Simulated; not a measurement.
# ZrBr2: results and run times by method

The system is a crystal of composition ZrBr2. A relaxation of cell and atoms at the r²SCAN level (3 atoms, 12×12×6 k mesh) took 3.6 min, on 1 thread of an Arm Neoverse V1. Every run below took under five minutes.

Starting cell: 3 atoms, space group P-3m1, edges of 4.113, 4.113 and 6.915 Å, angles of 90°, 90° and 120°, 33.77 Å³ per atom. Relaxation of cell and atoms, computed with an electronic-structure code. Settings: plane waves to 500 eV with PAW; a 12×12×6 k mesh; no spin polarisation. r²SCAN took 3.6 min on 1 thread of an Arm Neoverse V1. Result: relaxed volume 26.03 Å³/atom, no gap.

Starting cell: 3 atoms, space group P-3m1, edges of 3.452, 3.452 and 7.066 Å, angles of 90°, 90° and 120°, 24.30 Å³ per atom. Relaxation of cell and atoms, computed with an electronic-structure code. Settings: plane waves to 420 eV with PAW; an 18×18×8 k mesh; no spin polarisation. PBE-D3(BJ) took 46 s on 1 thread of an Intel Xeon 6975P-C (Granite Rapids). Result: relaxed volume 24.35 Å³/atom, no gap.

The r²SCAN run was launched with `dft run input.yaml --threads 1 --pin off --max-ram 2560MiB --backend cpu --events-out ev --progress --plain --runs-dir out`.

Times are wall-clock times, each measured once on a host shared with other jobs, which makes it rough. The times of the program are those of a development build of December 2026. The results hold for the settings shown, and need not be converged.
